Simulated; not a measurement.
What PBE and CCSD(T) cost for Rb6

Rb6 has 6 atoms, and is taken here as neutral and with spin multiplicity 1. A run at the CCSD(T)/def2-SVP level (144 basis functions) finished in 2.8 min, on 2 threads of an Intel Xeon Platinum 8259CL (Cascade Lake), building on an earlier run. Every run below took under five minutes.

Neighbour distances: Rb–Rb 4.72 to 4.89 Å. Single points, run with an electronic-structure code. Settings: no search from other starts; core potential; started from an earlier run. Each one ran with 2 threads of an Intel Xeon Platinum 8259CL (Cascade Lake).

Method     Basis                      Energy (hartree)  Correlation energy (hartree)  HOMO–LUMO gap (eV)  Dipole (D)  Wall time  Notes
LDA        def2-TZVP (198 functions)  −144.03825        –                             0.64                –           6.0 s
PBE        def2-TZVP (198 functions)  −144.58550        –                             0.63                –           13 s
B97M-V     def2-TZVP (198 functions)  −144.71079        –                             0.58                –           52 s
r²SCAN     def2-TZVP (198 functions)  −144.64930        –                             0.73                0.28        23 s       also forces
HF         def2-TZVP (198 functions)  −142.80804        –                             3.03                –           4.6 s
B3LYP      def2-TZVP (198 functions)  −144.65899        –                             1.15                –           15 s
CAM-B3LYP  def2-TZVP (198 functions)  −144.41977        –                             2.34                –           17 s
HSE06      def2-TZVP (198 functions)  −144.56907        –                             0.76                –           16 s
B2PLYP     def2-TZVP (198 functions)  −144.07414        –                             –                   –           21 s       no frozen orbitals
MP2        def2-TZVP (198 functions)  −143.30030        −0.49224                      –                   –           13 s       no frozen orbitals
RPA@PBE    def2-TZVP (198 functions)  −143.60224        −0.81393                      –                   –           25 s       no frozen orbitals
CCSD(T)    def2-SVP (144 functions)   −143.25215        −0.44647                      –                   –           2.8 min    no frozen orbitals

No ratio to PBE/def2-TZVP is drawn for the higher levels, because of different settings or a start from an earlier run.

The CCSD(T)/def2-SVP run was launched with:
    dft run in.yaml --threads 2 --pin off --events-out ev --progress --plain --max-ram 4352MiB

Each time is the wall time of a single run on a host shared with other jobs, which makes it rough. The program was a development build of December 2026, and later builds may differ in speed. Results belong to these settings; their convergence is not shown here.
